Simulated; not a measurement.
The cost of calculations on Al12P12

Al12P12 has 24 atoms, and is taken here with a charge of +1 and with spin multiplicity 2. A run at the PBE0-D4/def2-SVP level (432 basis functions) took 16 s, on one NVIDIA H100 GPU and 2 threads of an AMD EPYC 7R13 (Zen 3).

Neighbour distances: Al–P 2.31 to 2.43 Å, Al–Al 2.89 Å. Single points, run with an electronic-structure code. Settings: def2-SVP (432 functions); unrestricted; no search from other starts; density fitting. Each one ran with one NVIDIA H100 GPU and 2 threads of an AMD EPYC 7R13 (Zen 3).

Method   Energy (hartree)  Wall time  Notes
PBE-D4   −7000.48840       9.6 s      started from an earlier run
PBE0-D4  −7001.08692       16 s

No cost ratio is given, since the runs differ in settings.

The starting geometry is the same as above. Geometry optimisation, run with an electronic-structure code. Settings: def2-SVP (432 functions); unrestricted; no search from other starts; density fitting. r²SCAN-D4 took 34 s on one NVIDIA H100 GPU and 2 threads of an AMD EPYC 7R13 (Zen 3). Result: energy −7003.31823 hartree.

The PBE0-D4 run was launched with:
    dft run in.yaml --threads 2 --pin off --events-out ev --progress --plain --max-ram 22528MiB --backend cuda --devices 0, --max-vram 18GiB

Each time is the wall time of a single run on a shared host, where other jobs can slow it. Other jobs may have used the GPU too. The times of the program are those of a development build of December 2026. The results hold for the settings shown, and need not be converged.
